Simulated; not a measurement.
# Timings for SnGeSiH4: PBE0 and CCSD(T)

SnGeSiH4 has 7 atoms, and is taken here as neutral and with spin multiplicity 1. A run at the CCSD(T)/def2-TZVP level (159 basis functions) needed 45 s, on 2 threads of an Intel Xeon Platinum 8259CL (Cascade Lake). Every run below took under a minute.

Neighbour distances include: Sn–Ge 2.59 Å, Sn–Si 2.91 Å, Ge–Si 2.48 Å, Sn–H 2.03 Å. Single points, computed with an electronic-structure code. Settings: core potential. Hardware for each run: 2 threads of an Intel Xeon Platinum 8259CL (Cascade Lake).
- PBE0 (def2-TZVPD, 189 functions; also forces): 9.6 s; energy −2582.81843 hartree, HOMO–LUMO gap 3.40 eV, dipole 1.65 D
- CCSD(T) (def2-TZVP, 159 functions; 18 frozen orbitals): 45 s; energy −2580.68391 hartree, correlation energy −0.72881 hartree

No cost ratio is given, since the runs differ in settings.

The CCSD(T)/def2-TZVP run was launched with `dft run input.yaml --threads 2 --pin off --max-ram 4350MiB --events-out events.jsonl --progress --plain --runs-dir runs`.

Times are wall-clock times, each measured once on a shared host, where other jobs can slow it. The program was a development build of December 2026, and later builds may differ in speed. Unless noted, its times include a search for a lower state from other starts. The results hold for the settings shown, and need not be converged.
